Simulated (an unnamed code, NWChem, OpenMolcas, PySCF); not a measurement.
The cost of calculations on InPH4O

InPH4O (SMILES O[PH][InH2]) has 7 atoms, and is taken here as neutral and with spin multiplicity 1. A run at the CCSD(T)/def2-TZVPP level (179 basis functions) needed 64 s in the unnamed code, on 2 threads of an Arm Neoverse V1.

Neighbour distances include: In–P 2.50 Å, P–O 1.67 Å, In–H 1.72 to 1.73 Å, P–H 1.43 Å. Single points, run with the unnamed code. Settings: core potential. Each run used 2 threads of an Arm Neoverse V1.

Method        Basis                       Energy (hartree)  Correlation energy (hartree)  HOMO–LUMO gap (eV)  Dipole (D)  Wall time  Notes
LDA           def2-TZVPP (179 functions)  −607.00421        –                             2.87                –           1.4 s
BLYP-D4       def2-TZVPP (179 functions)  −609.09615        –                             2.87                –           2.6 s
B97M-V        def2-TZVPP (179 functions)  −609.04247        –                             3.23                –           10 s
r²SCAN-D4     def2-TZVPP (179 functions)  −609.15530        –                             3.42                0.75        4.8 s      also forces
CAM-B3LYP-D4  def2-TZVPP (179 functions)  −609.11355        –                             6.72                –           3.2 s
HSE06-D4      def2-TZVPP (179 functions)  −608.92802        –                             3.96                –           3.2 s
PBE0-D4       def2-TZVPP (179 functions)  −608.94022        –                             4.71                –           3.0 s
B2PLYP        def2-TZVPP (179 functions)  −608.75619        –                             –                   –           6.0 s      10 frozen orbitals
MP2           def2-QZVPP (329 functions)  −608.09592        −0.90788                      –                   –           14 s       10 frozen orbitals
RPA@PBE       def2-TZVPP (179 functions)  −608.20428        −1.08463                      –                   –           5.5 s      10 frozen orbitals
CCSD(T)       def2-TZVPP (179 functions)  −607.90953        −0.73692                      –                   –           64 s       10 frozen orbitals

On like hardware and at like settings, B2PLYP/def2-TZVPP took about 4.5 times as long as LDA/def2-TZVPP, RPA@PBE/def2-TZVPP about 4.1 times and CCSD(T)/def2-TZVPP about 47 times. No ratio to LDA/def2-TZVPP is drawn for r²SCAN-D4/def2-TZVPP or MP2/def2-QZVPP, since the runs differ in settings.

Neighbour distances include: In–P 2.50 Å, P–O 1.67 Å, In–H 1.72 to 1.73 Å, P–H 1.43 Å. Single points, computed with OpenMolcas 26.06. Settings: def2-SVPD (111 functions); core potential. Each one ran with 1 thread of an Intel Xeon 6975P-C (Granite Rapids).

Method   Energy (hartree)  Correlation energy (hartree)  HOMO–LUMO gap (eV)  Dipole (D)  Notes
PBE      −608.69251        –                             3.03                0.76        also forces
r²SCAN   −608.93817        –                             3.47                0.69        also forces
HF       −606.95630        –                             9.60                0.44        also forces
PBE0     −608.72258        –                             4.76                0.62        also forces
B2PLYP   −608.45889        –                             –                   –           10 frozen orbitals
MP2      −607.37994        −0.42364                      –                   –           10 frozen orbitals
CCSD(T)  −607.43439        −0.47809                      –                   –           10 frozen orbitals; Cholesky decomposition

The geometry is the same as just above. Single points with forces, computed with NWChem 7.3.0. Settings: def2-SVPD (111 functions); core potential. Each one ran with 1 thread of an Intel Xeon at 2.3 GHz.

Method  Energy (hartree)  Correlation energy (hartree)  HOMO–LUMO gap (eV)  Dipole (D)  Notes
PBE     −608.69252        –                             –                   0.76
HF      −606.95630        –                             –                   0.44
PBE0    −608.72258        –                             4.76                0.61
MP2     −607.37994        −0.42364                      –                   –           10 frozen orbitals

Neighbour distances include: In–P 2.50 Å, P–O 1.67 Å, In–H 1.72 to 1.73 Å, P–H 1.43 Å. The geometry need not be a minimum. Single points, run with PySCF 2.14.0. Settings: def2-SVPD (111 functions); core potential. Hardware for each run: 1 thread of an Intel Xeon at 2.7 GHz.

Method   Energy (hartree)  Correlation energy (hartree)  HOMO–LUMO gap (eV)  Dipole (D)  Notes
PBE      −608.68122        –                             2.98                0.95
r²SCAN   −608.92484        –                             3.43                0.89
PBE0     −608.70817        –                             4.71                0.82
CCSD(T)  −607.42109        −0.48491                      –                   –           10 frozen orbitals

The CCSD(T)/def2-TZVPP run was launched with:
    dft run in.yaml --threads 2 --pin off --events-out ev --progress --plain --max-ram 4352MiB

Each time is the wall time of a single run on a shared host, where other jobs can slow it. The times of the unnamed code are those of a development build of December 2026. Unless noted, its times include a search for a lower state from other starts. The results hold for the settings shown, and need not be converged.
